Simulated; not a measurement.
How long does CCSD(T) take for InSiNH3OF?

InSiNH3OF has 8 atoms, and is taken here as neutral and with spin multiplicity 1. A run at the CCSD(T)/def2-SVP level (101 basis functions) took 12 s, on 2 threads of an Intel Xeon Platinum 8259CL (Cascade Lake). Every run below took under a minute.

Neighbour distances include: In–O 2.08 Å, Si–F 1.65 Å, Si–O 1.63 Å, Si–N 1.71 Å. Single points, computed with an electronic-structure code. Settings: core potential. Each one ran with 2 threads of an Intel Xeon Platinum 8259CL (Cascade Lake).

Method   Basis                       Energy (hartree)  Correlation energy (hartree)  HOMO–LUMO gap (eV)  Dipole (D)  Wall time  Notes
PBE0     def2-TZVPD (243 functions)  −711.21372        –                             5.67                2.36        13 s       also forces
MP2      def2-TZVPP (227 functions)  −710.06284        −1.08692                      –                   –           8.7 s      12 frozen orbitals
CCSD(T)  def2-SVP (101 functions)    −709.30963        −0.74633                      –                   –           12 s       12 frozen orbitals

No ratio to PBE0/def2-TZVPD is drawn for MP2/def2-TZVPP or CCSD(T)/def2-SVP, since the runs differ in settings.

The CCSD(T)/def2-SVP run was launched with:
    dft run input.yaml --threads 2 --pin off --max-ram 4350MiB --events-out events.jsonl --progress --plain --runs-dir runs

Each time is the wall time of a single run on a host shared with other jobs, which makes it rough. The program was a development build of December 2026, and later builds may differ in speed. Unless noted, its times include a search for a lower state from other starts. Results belong to these settings; their convergence is not shown here.
